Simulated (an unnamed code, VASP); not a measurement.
# How long does HSE06 take for CrGe?

The system is a crystal of composition CrGe. A relaxation of cell and atoms at the HSE06 level (2 atoms, 5×5×5 k mesh) needed 3.2 min in the unnamed code, on one NVIDIA H100 GPU and 2 threads of an AMD EPYC 7R13 (Zen 3).

Starting cell: 2 atoms, space group Pm-3m, edges of 3.018 Å, angles of 90°, 13.74 Å³ per atom. Relaxations of cell and atoms, computed with the unnamed code. Settings: plane waves to 420 eV with PAW; a 5×5×5 k mesh; spin-polarised. Each run used one NVIDIA H100 GPU and 2 threads of an AMD EPYC 7R13 (Zen 3).
- HF: 5.6 min; relaxed volume 19.93 Å³/atom, no gap, net moment 4.14 μB
- HSE06: 3.2 min; relaxed volume 13.43 Å³/atom, no gap, net moment 2.13 μB

No ratio is drawn from the two times, because of possibly different states.

The cell is the same as at the start above. Single points with populations, computed with VASP 6.6.1. Settings: spin-polarised.
- PBEsol (plane waves to 520 eV with PAW (Cr_pv, Ge_d); 9×9×9 mesh; also field gradients): no gap, pressure −6.7 GPa, net moment 1.83 μB
- r²SCAN0 (plane waves to 450 eV with PAW (Cr_pv, Ge_d); 5×5×5 mesh): no gap, pressure −5.4 GPa, net moment 1.87 μB

Each step of the r²SCAN0 run was launched with `mpirun -np 1 vasp_std > vasp.out`.

Each time is the wall time of a single run on a host shared with other jobs, which makes it rough. Other jobs may have used the GPU too. The unnamed code was a development build of December 2026, and later builds may differ in speed. With spin, its times can include a search for a lower state. Some runs may not have reached the lowest state. Results belong to these settings; their convergence is not shown here.
